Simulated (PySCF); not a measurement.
# What PBE0 and B3LYP cost for C7H13P

C7H13P (SMILES C=P1(CCC)C=C1C) has 21 atoms, and is taken here as neutral and with spin multiplicity 1. An NMR calculation at the B3LYP/pcSseg-1 level (208 basis functions) finished in 35 s in PySCF, on 1 thread of an Arm Neoverse V1. Every run below took under a minute.

Neighbour distances: C–P 1.66 to 1.83 Å, C–C 1.35 to 1.53 Å, C–H 1.09 to 1.10 Å. NMR calculations, computed with PySCF 2.14.0 (with in-house routines). Settings: pcSseg-1 (208 functions); density fitting. Hardware for each run: 1 thread of an Arm Neoverse V1.
- B3LYP: 35 s; mean C shielding 119.8 ppm, mean H shielding 29.55 ppm, HOMO–LUMO gap 4.33 eV
- PBE0 (continuum solvent, water): 36 s; mean C shielding 127.5 ppm, mean H shielding 29.40 ppm, HOMO–LUMO gap 5.09 eV

No ratio is drawn from the two times, since the runs differ in settings.

Times are wall-clock times, each measured once on a host shared with other jobs, which makes it rough. The results hold for the settings shown, and need not be converged.
